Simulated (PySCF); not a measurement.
The cost of calculations on C2H5O3S

C2H5O3S (SMILES O=[S+]OCCO) has 11 atoms, and is taken here with a charge of +1 and with spin multiplicity 1. A run at the PBE0-D3(BJ)/def2-TZVP level (222 basis functions) took 11 s in PySCF, on 1 thread of an Arm Neoverse V1.

Neighbour distances include: S–O 1.44 to 1.57 Å, C–O 1.43 to 1.45 Å, C–C 1.52 Å, O–H 0.97 Å. Single points, computed with PySCF 2.14.0 (with in-house routines). Settings: def2-TZVP (222 functions); density fitting. Hardware for each run: 1 thread of an Arm Neoverse V1.

Method       Energy (hartree)  HOMO–LUMO gap (eV)  Wall time
TPSS-D3(BJ)  −702.98253        3.50                37 s
PBE0-D3(BJ)  −702.43379        5.66                11 s

No ratio is drawn from the two times, since the runs differ in settings.

Times are wall-clock times, each measured once on a shared host, where other jobs can slow it. The results hold for the settings shown, and need not be converged.
